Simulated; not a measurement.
# What r²SCAN and CCSD(T) cost for KSiPHS

KSiPHS has 5 atoms, and is taken here as neutral and with spin multiplicity 2. A run at the CCSD(T)/def2-SVP level (83 basis functions) took 40 s, on 1 thread of an Intel Xeon at 2.5 GHz (Skylake/Cascade Lake).

Neighbour distances include: K–S 3.04 Å, K–P 3.23 Å, K–Si 3.38 Å, Si–S 2.04 Å. Single points, computed with an electronic-structure code. Settings: unrestricted. Each run used 1 thread of an Intel Xeon at 2.5 GHz (Skylake/Cascade Lake).
- MP2 (def2-TZVPP, 173 functions; 20 frozen orbitals): 40 s; energy −1627.60607 hartree, correlation energy −0.57012 hartree
- CCSD(T) (def2-SVP, 83 functions; 20 frozen orbitals): 40 s; energy −1627.01280 hartree, correlation energy −0.41152 hartree

No ratio is drawn from the two times, since the runs differ in settings.

Another geometry was used too. Neighbour distances include: K–S 3.07 Å, K–P 3.19 Å, K–Si 3.59 Å, Si–S 2.05 Å. Single point, computed with an electronic-structure code. Settings: def2-SVP (83 functions); unrestricted; no search from other starts. r²SCAN-D4 took 17 s on 1 thread of an Intel Xeon at 2.5 GHz (Skylake/Cascade Lake). Result: energy −1629.10944 hartree.

The CCSD(T)/def2-SVP run was launched with `dft run input.yaml --threads 1 --pin off --max-ram 2610MiB --events-out events.jsonl --progress --plain --runs-dir runs`.

Each time is the wall time of a single run on a shared host, where other jobs can slow it. The times of the program are those of a development build of December 2026. Unless noted, its times include a search for a lower state from other starts. The results hold for the settings shown, and need not be converged.
